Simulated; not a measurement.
# How long does CCSD(T) take for NaSiH3S?

NaSiH3S has 6 atoms, and is taken here as neutral and with spin multiplicity 1. A run at the CCSD(T)/def2-TZVPP level (158 basis functions) needed 39 s, on 2 threads of an Arm Neoverse N1.

Neighbour distances include: Si–S 2.06 Å, Na–S 2.54 Å, Na–Si 3.03 Å, Si–H 1.62 Å. Single points, computed with an electronic-structure code. Settings: def2-TZVPP (158 functions). Each one ran with 2 threads of an Arm Neoverse N1.

| Method | Energy (hartree) | Correlation energy (hartree) | HOMO–LUMO gap (eV) | Wall time | Notes |
| --- | --- | --- | --- | --- | --- |
| PBE-D4 | −851.37069 | – | – | 3.0 s |  |
| r²SCAN-D4 | −851.72189 | – | – | 7.0 s |  |
| B3LYP-D4 | −851.87279 | – | – | 4.1 s |  |
| PBE0-D4 | −851.44307 | – | 3.82 | 4.1 s |  |
| ωB97M-V | −851.74130 | – | – | 17 s |  |
| CCSD(T) | −850.63445 | −0.54866 | – | 39 s | 11 frozen orbitals |

On like hardware and at like settings, r²SCAN-D4 took about 2.4 times as long as PBE-D4, ωB97M-V about 5.6 times and CCSD(T) about 13 times.

The CCSD(T) run was launched with `dft run in.yaml --threads 2 --pin off --events-out ev --progress --plain --max-ram 4352MiB`.

Times are wall-clock times, each measured once on a host shared with other jobs, which makes it rough. The program was a development build of December 2026, and later builds may differ in speed. Unless noted, its times include a search for a lower state from other starts. The results hold for the settings shown, and need not be converged.
